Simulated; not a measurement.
# AlBH3SO: results and run times by method

AlBH3SO has 7 atoms, and is taken here with a charge of −1 and with spin multiplicity 1. A geometry optimisation at the PBE0-D4/def2-TZVPD level (193 basis functions) finished in 2.6 min, on 2 threads of an AMD EPYC 7B13 (Zen 3). Every run below took under five minutes.

Neighbour distances at the start include: S–O 1.92 Å, Al–O 1.86 Å, Al–B 2.09 Å, O–H 0.97 Å. Geometry optimisation, computed with an electronic-structure code. Settings: def2-TZVPD (193 functions). PBE0-D4 took 2.6 min on 2 threads of an AMD EPYC 7B13 (Zen 3). Result: energy −742.32585 hartree.

Neighbour distances at the start include: S–O 1.71 Å, Al–O 1.74 Å, Al–B 1.31 Å, O–H 0.97 Å. Geometry optimisation, computed with an electronic-structure code. Settings: def2-SVPD (118 functions). PBE-D4 took 21 s on 2 threads of an AMD EPYC 7B13 (Zen 3). Result: energy −741.76977 hartree.

The PBE0-D4/def2-TZVPD run was launched with `dft run in.yaml --threads 2 --pin off --events-out ev --progress --plain --max-ram 4352MiB`.

Each time is the wall time of a single run on a host shared with other jobs, which makes it rough. The times of the program are those of a development build of December 2026. Unless noted, its times include a search for a lower state from other starts. The results hold for the settings shown, and need not be converged.
